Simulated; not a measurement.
C2H8FInOSi: results and run times by method

C2H8FInOSi has 14 atoms, and is taken here as neutral and with spin multiplicity 1. A run at the CCSD(T)/def2-TZVPP level (328 basis functions) took 7.5 s, on one NVIDIA H100 GPU and 2 threads of an AMD EPYC 7R13 (Zen 3).

Neighbour distances include: In–Si 3.06 Å, In–O 2.47 Å, In–C 2.23 Å, Si–O 1.69 Å. Single points, run with an electronic-structure code. Settings: core potential. Each run used one NVIDIA H100 GPU and 2 threads of an AMD EPYC 7R13 (Zen 3).

Method        Basis                       Energy (hartree)  Correlation energy (hartree)  HOMO–LUMO gap (eV)  Dipole (D)  Wall time  Notes
LDA           def2-TZVPP (328 functions)  −732.40992        –                             3.70                –           3.3 s
revPBE-D4     def2-TZVPP (328 functions)  −735.76029        –                             3.86                –           3.7 s
B97M-V        def2-TZVPP (328 functions)  −735.70307        –                             4.19                –           3.0 s
r²SCAN-D4     def2-TZVPP (328 functions)  −735.74757        –                             4.33                2.76        3.5 s      also forces
CAM-B3LYP-D4  def2-TZVPP (328 functions)  −735.73346        –                             7.86                –           2.5 s
HSE06-D4      def2-TZVPP (328 functions)  −735.41656        –                             4.99                –           2.6 s
PBE0-D4       def2-TZVPP (328 functions)  −735.43785        –                             5.74                –           1.8 s
PBE-QIDH      def2-TZVPP (328 functions)  −735.10652        –                             –                   –           3.1 s      13 frozen orbitals
MP2           def2-QZVPP (620 functions)  −734.48140        −1.51318                      –                   –           5.5 s      13 frozen orbitals
RPA@PBE       def2-TZVPP (328 functions)  −734.84416        −1.98890                      –                   –           4.0 s      13 frozen orbitals
CCSD(T)       def2-TZVPP (328 functions)  −734.28182        −1.33609                      –                   –           7.5 s      13 frozen orbitals

No ratio to LDA/def2-TZVPP is drawn for the higher levels, because of different settings or a GPU on a shared host.

The CCSD(T)/def2-TZVPP run was launched with:
    dft run in.yaml --threads 2 --pin off --events-out ev --progress --plain --max-ram 22528MiB --backend cuda --devices 0, --max-vram 18GiB

Each time is the wall time of a single run on a shared host, where other jobs can slow it. Other jobs may have used the GPU too. The times of the program are those of a development build of December 2026. Unless noted, its times include a search for a lower state from other starts. The results hold for the settings shown, and need not be converged.
